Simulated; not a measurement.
How long does CCSD(T) take for AlSi2H2F?

AlSi2H2F (SMILES [F][Al]1[Si][SiH2]1) has 6 atoms, and is taken here as neutral and with spin multiplicity 1. A run at the CCSD(T)/def2-TZVP level (154 basis functions) took 64 s, on 1 thread of an AMD EPYC (Zen 3).

Neighbour distances: Si–Si 2.24 Å, Al–Si 2.34 to 2.70 Å, Al–F 1.66 Å, Si–H 1.49 to 1.50 Å. Single points, computed with an electronic-structure code. Each run used 1 thread of an AMD EPYC (Zen 3).

Method   Basis                       Energy (hartree)  Correlation energy (hartree)  HOMO–LUMO gap (eV)  Dipole (D)  Wall time  Notes
PBE0     def2-TZVPD (187 functions)  −922.09333        –                             4.25                0.07        22 s       also forces
CCSD(T)  def2-TZVP (154 functions)   −921.05377        −0.60482                      –                   –           64 s       16 frozen orbitals

No ratio is drawn from the two times, since the runs differ in settings.

The CCSD(T)/def2-TZVP run was launched with:
    dft run input.yaml --threads 1 --pin off --max-ram 2610MiB --events-out events.jsonl --progress --plain --runs-dir runs

Each time is the wall time of a single run on a host shared with other jobs, which makes it rough. The program was a development build of December 2026, and later builds may differ in speed. Unless noted, its times include a search for a lower state from other starts. Results belong to these settings; their convergence is not shown here.
